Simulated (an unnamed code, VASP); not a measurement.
# The cost of calculations on Rb3GaSe3

The system is a crystal of composition Rb3GaSe3. A relaxation of cell and atoms at the r²SCAN+rVV10 level (7 atoms, 4×4×4 k mesh) took 31 min in VASP, with 1 MPI rank on an AMD EPYC (Zen 5).

Starting cell: 7 atoms, space group Pm-3m, edges of 6.709 Å, angles of 90°, 43.15 Å³ per atom. Relaxation of cell and atoms, run with VASP 6.6.1. Settings: plane waves to 550 eV with PAW (Ga_d, Rb_sv, Se); a 4×4×4 k mesh; no spin polarisation. r²SCAN+rVV10 took 31 min with 1 MPI rank on an AMD EPYC (Zen 5). Result: relaxed volume 44.10 Å³/atom, no gap.

The time of r²SCAN+rVV10 includes a first relaxation with PBE, which took 4.9 min.

Starting cell: 7 atoms, space group P1, edges of 6.723, 6.758 and 6.771 Å, angles of 90.9°, 90.5° and 88.2°, 43.92 Å³ per atom. Relaxation of cell and atoms, run with the unnamed code. Settings: plane waves to 420 eV with PAW; a 4×4×4 k mesh; no spin polarisation; PBEsol. Result: relaxed volume 36.75 Å³/atom, gap 1.86 eV.

Each step of the r²SCAN+rVV10 run was launched with `mpirun -np 1 vasp_std > vasp.out`.

Each time is the wall time of a single run on a host shared with other jobs, which makes it rough. The unnamed code was a development build of December 2026. Gaps are read on the k mesh, which can miss the band edges. The results hold for the settings shown, and need not be converged.
